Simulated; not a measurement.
# The cost of calculations on Si4H4O

Si4H4O (SMILES [O+]1=[SiH][SiH]=[Si-][SiH2]1) has 9 atoms, and is taken here as neutral and with spin multiplicity 1. A run at the CCSD(T)/def2-SVP level (106 basis functions) needed 6.3 s, on 2 threads of an Intel Xeon 6975P-C (Granite Rapids).

Neighbour distances: Si–Si 2.22 to 2.41 Å, Si–O 1.64 to 1.73 Å, Si–H 1.49 Å. Single points, run with an electronic-structure code. Each run used 2 threads of an Intel Xeon 6975P-C (Granite Rapids).

| Method | Basis | Energy (hartree) | Correlation energy (hartree) | HOMO–LUMO gap (eV) | Dipole (D) | Wall time | Notes |
| --- | --- | --- | --- | --- | --- | --- | --- |
| PBE0 | def2-TZVPD (248 functions) | −1235.10751 | – | 3.19 | 2.21 | 8.1 s | also forces |
| MP2 | def2-TZVPP (255 functions) | −1233.66749 | −0.68583 | – | – | 9.9 s | 21 frozen orbitals |
| CCSD(T) | def2-SVP (106 functions) | −1233.09401 | −0.62317 | – | – | 6.3 s | 21 frozen orbitals |

No ratio to PBE0/def2-TZVPD is drawn for MP2/def2-TZVPP or CCSD(T)/def2-SVP, since the runs differ in settings.

Another geometry was used too. Neighbour distances: Si–Si 2.23 to 2.35 Å, Si–O 1.62 to 1.67 Å, Si–H 1.46 to 1.50 Å. Single point, run with an electronic-structure code. Settings: def2-SVP (106 functions); no search from other starts. r²SCAN-D4 took 1.3 s on 2 threads of an Intel Xeon 6975P-C (Granite Rapids). Result: energy −1235.01137 hartree, HOMO–LUMO gap 1.76 eV.

The CCSD(T)/def2-SVP run was launched with `dft run input.yaml --threads 2 --pin off --max-ram 4350MiB --events-out events.jsonl --progress --plain --runs-dir runs`.

Each time is the wall time of a single run on a host shared with other jobs, which makes it rough. The program was a development build of December 2026, and later builds may differ in speed. Unless noted, its times include a search for a lower state from other starts. The results hold for the settings shown, and need not be converged.
